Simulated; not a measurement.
# What PBE and PBE0 cost for Na2Te

Na2Te has 3 atoms, and is taken here as neutral and with spin multiplicity 3, which need not be its ground state. A run at the PBE0-D4/def2-TZVP level (114 basis functions) took 4.0 s, on 4 threads of an Arm Neoverse V2. Every run below took under ten seconds.

Neighbour distances: Na–Te 2.93 Å. Single points, computed with an electronic-structure code. Settings: def2-TZVP (114 functions); unrestricted; no search from other starts; core potential. Hardware for each run: 4 threads of an Arm Neoverse V2.
- PBE-D4 (started from an earlier run): 2.2 s; energy −592.39675 hartree
- r²SCAN-D4 (started from an earlier run): 7.5 s; energy −592.67822 hartree
- PBE0-D4: 4.0 s; energy −592.44296 hartree

No ratio to PBE-D4 is drawn for r²SCAN-D4 or PBE0-D4, because of different settings or a start from an earlier run.

The PBE0-D4 run was launched with `dft run in.yaml --threads 4 --pin off --events-out ev --progress --plain --max-ram 3916MiB`.

Times are wall-clock times, each measured once on a host shared with other jobs, which makes it rough. The times of the program are those of a development build of December 2026. The results hold for the settings shown, and need not be converged.
